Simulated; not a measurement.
# How long does HSE06 take for Si95C97?

The system is a supercell of composition Si95C97. A run at the HSE06 level (192 atoms, 1×1×1 shifted k mesh) finished in 2.2 min, on one NVIDIA GB300 GPU and 8 threads of an Arm Neoverse V2. Every run below took under five minutes.

Cell: 192 atoms, edges of 12.312, 15.994 and 10.076 Å, angles of 90°, 10.33 Å³ per atom. Single point with forces, populations and analysis of states, computed with an electronic-structure code. Settings: plane waves to 420 eV with PAW; a 1×1×1 shifted k mesh; no spin polarisation; symmetry off. HSE06 took 2.2 min on one NVIDIA GB300 GPU and 8 threads of an Arm Neoverse V2. Result: gap 3.54 eV, largest force 0.155 eV/Å.

Starting cell: 192 atoms, edges of 12.312, 15.994 and 10.076 Å, angles of 90°, 10.33 Å³ per atom. Its atoms' positions may differ from those above. Relaxation of the atoms, computed with an electronic-structure code. Further output: populations. Settings: plane waves to 420 eV with PAW; a 1×1×1 shifted k mesh; no spin polarisation; symmetry off. PBEsol took 17 s on one NVIDIA GB300 GPU and 8 threads of an Arm Neoverse V2. Result: gap 2.48 eV.

The HSE06 run was launched with `dft run in.yaml --threads 8 --pin off --max-ram 118750MiB --runs-dir r --events-out ev --progress --plain --backend cuda --devices 0,`.

Times are wall-clock times, each measured once on a host shared with other jobs, which makes it rough. Other jobs may have used the GPU too. The program was a development build of December 2026, and later builds may differ in speed. Gaps lie between the cell's highest filled and lowest empty level on the k mesh. The results hold for the settings shown, and need not be converged.
